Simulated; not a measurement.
The cost of calculations on C2H8OSSi

C2H8OSSi (SMILES CSC(O)[SiH3]) has 13 atoms, and is taken here as neutral and with spin multiplicity 1. A run at the CCSD(T)/def2-TZVPP level (289 basis functions) needed 3.7 min, on 4 threads of an Arm Neoverse V2. Every run below took under five minutes.

Neighbour distances include: C–S 1.78 to 1.80 Å, Si–C 1.90 Å, C–O 1.42 Å, Si–H 1.48 to 1.49 Å. Single points, computed with an electronic-structure code. Each run used 4 threads of an Arm Neoverse V2.

Method     Basis                       Energy (hartree)  Correlation energy (hartree)  HOMO–LUMO gap (eV)  Dipole (D)  Wall time  Notes
PBE-D4     def2-TZVPP (289 functions)  −843.49297        –                             4.92                2.06        2.6 s      also forces
r²SCAN-D4  def2-TZVPP (289 functions)  −843.85952        –                             5.54                2.15        5.0 s      also forces
PBE0-D4    def2-TZVPP (289 functions)  −843.56711        –                             6.97                –           3.2 s
ωB97M-V    def2-TZVPP (289 functions)  −843.88083        –                             10.79               2.10        12 s       also forces
ωB97X-V    def2-TZVPP (289 functions)  −843.84708        –                             11.29               –           8.5 s
B2PLYP     def2-TZVPP (289 functions)  −843.62223        –                             –                   –           6.0 s      13 frozen orbitals
MP2        def2-QZVPP (551 functions)  −842.77386        −0.96464                      –                   –           25 s       13 frozen orbitals
CCSD(T)    def2-TZVPP (289 functions)  −842.77470        −0.99337                      –                   –           3.7 min    13 frozen orbitals

With matching settings and hardware, r²SCAN-D4/def2-TZVPP took about 1.9 times as long as PBE-D4/def2-TZVPP, and ωB97M-V/def2-TZVPP about 4.5 times. No ratio to PBE-D4/def2-TZVPP is drawn for the other higher levels, since the runs differ in settings.

The CCSD(T)/def2-TZVPP run was launched with:
    dft run in.yaml --threads 4 --pin off --events-out ev --progress --plain --max-ram 10444MiB

Each time is the wall time of a single run on a shared host, where other jobs can slow it. The program was a development build of December 2026, and later builds may differ in speed. Unless noted, its times include a search for a lower state from other starts. Results belong to these settings; their convergence is not shown here.
